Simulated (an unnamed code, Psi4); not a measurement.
SiNH3S at 13 levels of theory: results, times and hardware

SiNH3S (SMILES N[Si]S) has 6 atoms, and is taken here as neutral and with spin multiplicity 1. A run at the CCSD(T)/def2-QZVPP level (287 basis functions) needed 84 s in the unnamed code, on 4 threads of an Arm Neoverse V2.

Neighbour distances: Si–S 2.16 Å, Si–N 1.71 Å, S–H 1.34 Å, N–H 1.01 Å. Single points, computed with the unnamed code. Each one ran with 4 threads of an Arm Neoverse V2.

Method      Basis                       Energy (hartree)  Correlation energy (hartree)  HOMO–LUMO gap (eV)  Dipole (D)  Wall time  Notes
BLYP-D4     def2-TZVPP (157 functions)  −744.31861        –                             3.60                –           0.70 s
revPBE-D4   def2-TZVPP (157 functions)  −744.19158        –                             3.59                –           0.70 s
B97M-V      def2-TZVPP (157 functions)  −744.14059        –                             4.00                –           2.7 s
r²SCAN-D4   def2-TZVPP (157 functions)  −744.24017        –                             3.87                1.53        1.8 s      also forces
HSE06-D4    def2-TZVPP (157 functions)  −743.98723        –                             4.63                –           1.1 s
PBE0-D4     def2-TZVPP (157 functions)  −744.00407        –                             5.40                –           0.90 s
r²SCANh-D4  def2-TZVPP (157 functions)  −744.23304        –                             4.55                –           1.9 s
PBE-QIDH    def2-TZVPP (157 functions)  −743.81802        –                             –                   –           1.6 s      11 frozen orbitals
RPA@PBE     def2-TZVPP (157 functions)  −743.54223        −0.83606                      –                   –           1.5 s      11 frozen orbitals
CCSD(T)     def2-TZVPP (157 functions)  −743.29885        −0.55435                      –                   –           7.5 s      11 frozen orbitals
CCSD(T)     def2-QZVPP (287 functions)  −743.35843        −0.59106                      –                   –           84 s       11 frozen orbitals

At the same numerical settings on the same kind of machine, PBE-QIDH/def2-TZVPP took about 0.60 times as long as B97M-V/def2-TZVPP, RPA@PBE/def2-TZVPP about 0.56 times and CCSD(T)/def2-TZVPP about 2.8 times. A ratio under one can come from fewer iterations or a quieter host. No ratio to B97M-V/def2-TZVPP is drawn for PBE0-D4/def2-TZVPP or CCSD(T)/def2-QZVPP, because of different settings or a very short run.

Neighbour distances: Si–S 2.16 Å, Si–N 1.71 Å, S–H 1.34 Å, N–H 1.01 Å. Single points, computed with Psi4 1.11. Settings: density fitting. Each one ran with 2 threads of an Intel Xeon 6975P-C (Granite Rapids).

Method     Basis                       Energy (hartree)  Correlation energy (hartree)  HOMO–LUMO gap (eV)  Dipole (D)  Notes
PBE-D4     def2-TZVPP (157 functions)  −743.94534        –                             3.58                1.52
r²SCAN-D4  def2-TZVPP (157 functions)  −744.24024        –                             3.87                1.53
ωB97M-V    def2-TZVPP (157 functions)  −744.26525        –                             9.43                1.53
MP2        def2-QZVPP (287 functions)  −743.30182        −0.53456                      –                   –           11 frozen orbitals; density fitting for correlation
CCSD(T)    def2-TZVPP (157 functions)  −743.29939        −0.55498                      –                   –           11 frozen orbitals; density fitting for correlation

No ratio to PBE-D4/def2-TZVPP is drawn for the higher levels, since the runs differ in settings.

The CCSD(T)/def2-QZVPP run was launched with:
    dft run in.yaml --threads 4 --pin off --events-out ev --progress --plain --max-ram 10444MiB

Times are wall-clock times, each measured once on a shared host, where other jobs can slow it. The unnamed code was a development build of December 2026, and later builds may differ in speed. Unless noted, its times include a search for a lower state from other starts. The results hold for the settings shown, and need not be converged.
